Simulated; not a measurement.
# Timings for Al6N6: PBE, CCSD(T) and more

Al6N6 has 12 atoms, and is taken here as neutral and with spin multiplicity 1. A run at the CCSD(T)/def2-SVP level (192 basis functions) took 97 s, on 4 threads of an Arm Neoverse V2, building on an earlier run. Every run below took under five minutes.

Neighbour distances: Al–Al 2.46 to 3.00 Å, Al–N 1.80 to 1.94 Å, N–N 1.65 Å. Single points, run with an electronic-structure code. Settings: no search from other starts. Each run used 4 threads of an Arm Neoverse V2.

| Method | Basis | Energy (hartree) | Correlation energy (hartree) | HOMO–LUMO gap (eV) | Dipole (D) | Wall time | Notes |
| --- | --- | --- | --- | --- | --- | --- | --- |
| PBE-D4 | def2-TZVP (408 functions) | −1782.35601 | – | 1.11 | – | 12 s | started from an earlier run |
| B97M-V | def2-TZVP (408 functions) | −1783.07583 | – | 1.34 | – | 48 s | started from an earlier run |
| r²SCAN-D4 | def2-TZVP (408 functions) | −1783.18204 | – | 1.34 | 1.51 | 31 s | started from an earlier run; also forces |
| HF | def2-TZVP (408 functions) | −1778.48488 | – | 7.56 | – | 21 s | started from an earlier run |
| B3LYP-D4 | 6-31G (132 functions) | −1783.04974 | – | 2.14 | – | 4.7 s |  |
| PBE0-D4 | def2-TZVP (408 functions) | −1782.44532 | – | 2.66 | – | 31 s | started from an earlier run |
| CCSD(T) | def2-SVP (192 functions) | −1779.00348 | −1.43786 | – | – | 97 s | 36 frozen orbitals; started from an earlier run |

No ratio to PBE-D4/def2-TZVP is drawn for the higher levels, because of different settings or a start from an earlier run.

The CCSD(T)/def2-SVP run was launched with `dft run in.yaml --threads 4 --pin off --events-out ev --progress --plain --max-ram 6963MiB`.

Each time is the wall time of a single run on a host shared with other jobs, which makes it rough. The times of the program are those of a development build of December 2026. The results hold for the settings shown, and need not be converged.
